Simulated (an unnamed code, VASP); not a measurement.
How long does r²SCAN take for LiBeH3?

The system is a crystal of composition LiBeH3. A run at the r²SCAN+rVV10 level (5 atoms, 10×10×10 k mesh) finished in 1.7 min in VASP, with 1 MPI rank on an AMD EPYC (Zen 5).

Cell: 5 atoms, space group Pm-3m, edges of 3.156 Å, angles of 90°, 6.29 Å³ per atom. Single points, run with VASP 6.6.1. Settings: no spin polarisation.

Method        Basis                       k mesh    Gap (eV)  Pressure (GPa)  Wall time  Hardware                                                 Notes
PBEsol        PAW (Be, H, Li_sv), 520 eV  8×8×8     1.16      –               8.0 s      1 MPI rank, Intel Xeon Platinum 8488C (Sapphire Rapids)  also fields on a grid
r²SCAN+rVV10  PAW (Be, H, Li_sv), 830 eV  10×10×10  1.66      −0.2            1.7 min    1 MPI rank, AMD EPYC (Zen 5)

No ratio is drawn from the two times, since the runs differ in hardware and settings. The time of r²SCAN+rVV10 includes a first step with PBE, which took 22 s.

Starting cell: 5 atoms, space group Pm-3m, edges of 3.157 Å, angles of 90°, 6.30 Å³ per atom. Relaxation of cell and atoms, run with the unnamed code. Settings: plane waves to 500 eV with PAW; an 8×8×8 k mesh; no spin polarisation; r²SCAN+rVV10. Result: relaxed volume 6.29 Å³/atom, gap 1.66 eV.

Each step of the r²SCAN+rVV10 (VASP) run was launched with:
    mpirun -np 1 vasp_std > vasp.out

Each time is the wall time of a single run on a shared host, where other jobs can slow it. The unnamed code was a development build of December 2026. Gaps are read on the k mesh, which can miss the band edges. Results belong to these settings; their convergence is not shown here.
